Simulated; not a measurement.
# The cost of calculations on CuN2H6

CuN2H6 has 9 atoms, and is taken here with a charge of +1 and with spin multiplicity 3, which need not be its ground state. A run at the PBE0-D4/def2-TZVP level (143 basis functions) took 12 s, on 2 threads of an Intel Xeon Platinum 8259CL (Cascade Lake). Every run below took under a minute.

Neighbour distances: Cu–N 1.92 Å, N–H 1.02 Å. Single points, run with an electronic-structure code. Settings: def2-TZVP (143 functions); unrestricted; no search from other starts. Each run used 2 threads of an Intel Xeon Platinum 8259CL (Cascade Lake).
- PBE-D4 (started from an earlier run): 5.5 s; energy −1752.98715 hartree
- r²SCAN-D4 (started from an earlier run): 9.0 s; energy −1753.29632 hartree
- PBE0-D4: 12 s; energy −1753.00313 hartree

No ratio to PBE-D4 is drawn for r²SCAN-D4 or PBE0-D4, because of different settings or a start from an earlier run.

The PBE0-D4 run was launched with `dft run in.yaml --threads 2 --pin off --events-out ev --progress --plain --max-ram 4352MiB`.

Times are wall-clock times, each measured once on a shared host, where other jobs can slow it. The program was a development build of December 2026, and later builds may differ in speed. The results hold for the settings shown, and need not be converged.
